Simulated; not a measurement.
How long does HSE06 take for Sn4SeS3?

The system is a crystal of composition Sn4SeS3. A run at the HSE06 level (16 atoms, 2×2×4 k mesh) finished in 2.9 min, on 4 threads of an AMD EPYC 9R45 (Zen 5). Every run below took under five minutes.

Cell: 16 atoms, space group P2_1, edges of 11.191, 8.053 and 4.267 Å, angles of 90°, 24.03 Å³ per atom. Single points with bands on a path, run with an electronic-structure code. Settings: no spin polarisation. Each one ran with 4 threads of an AMD EPYC 9R45 (Zen 5).

Method  Basis        k mesh  Gap (eV)  Pressure (GPa)  Largest force (eV/Å)  Wall time  Notes
PBEsol  PAW, 420 eV  2×2×4   0.73      0.1             0.047                 6.0 s      also forces and stress
r²SCAN  PAW, 500 eV  4×4×6   0.88      2.1             0.176                 38 s       also forces and stress
HSE06   PAW, 420 eV  2×2×4   1.12      –               –                     2.9 min

No ratio to PBEsol is drawn for r²SCAN or HSE06, since the runs differ in settings. From PBEsol to HSE06 the gap goes from 0.73 to 1.12 eV.

The HSE06 run was launched with:
    dft run input.yaml --threads 4 --pin off --max-ram 10240MiB --backend cpu --events-out ev --progress --plain --runs-dir out

Each time is the wall time of a single run on a shared host, where other jobs can slow it. The program was a development build of December 2026, and later builds may differ in speed. Gaps are read on the k mesh, which can miss the band edges. Results belong to these settings; their convergence is not shown here.
